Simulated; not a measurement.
How long does PBE0 take for SiN2H4BrCl?

SiN2H4BrCl (SMILES N[Si](N)(Cl)Br) has 9 atoms, and is taken here as neutral and with spin multiplicity 3, which need not be its ground state. A run at the PBE0/def2-TZVPD level (256 basis functions) needed 2.5 min, on 2 threads of an Intel Xeon at 2.5 GHz (Skylake/Cascade Lake).

Neighbour distances: Si–Br 2.23 Å, Si–Cl 2.07 Å, Si–N 1.70 Å, N–H 1.01 Å. Single point, run with an electronic-structure code. Settings: def2-TZVPD (256 functions); unrestricted. PBE0 took 2.5 min on 2 threads of an Intel Xeon at 2.5 GHz (Skylake/Cascade Lake). Result: energy −3435.09095 hartree.

Another geometry was used too. Neighbour distances: Si–Br 2.22 Å, Si–Cl 2.02 Å, Si–N 1.71 Å, N–H 1.01 Å. Single point, run with an electronic-structure code. Settings: def2-SVP (116 functions); unrestricted; no search from other starts. r²SCAN-D4 took 29 s on 2 threads of an Intel Xeon at 2.5 GHz (Skylake/Cascade Lake). Result: energy −3434.93292 hartree.

The PBE0/def2-TZVPD run was launched with:
    dft run input.yaml --threads 2 --pin off --max-ram 4350MiB --events-out events.jsonl --progress --plain --runs-dir runs

Each time is the wall time of a single run on a shared host, where other jobs can slow it. The times of the program are those of a development build of December 2026. Unless noted, its times include a search for a lower state from other starts. Results belong to these settings; their convergence is not shown here.
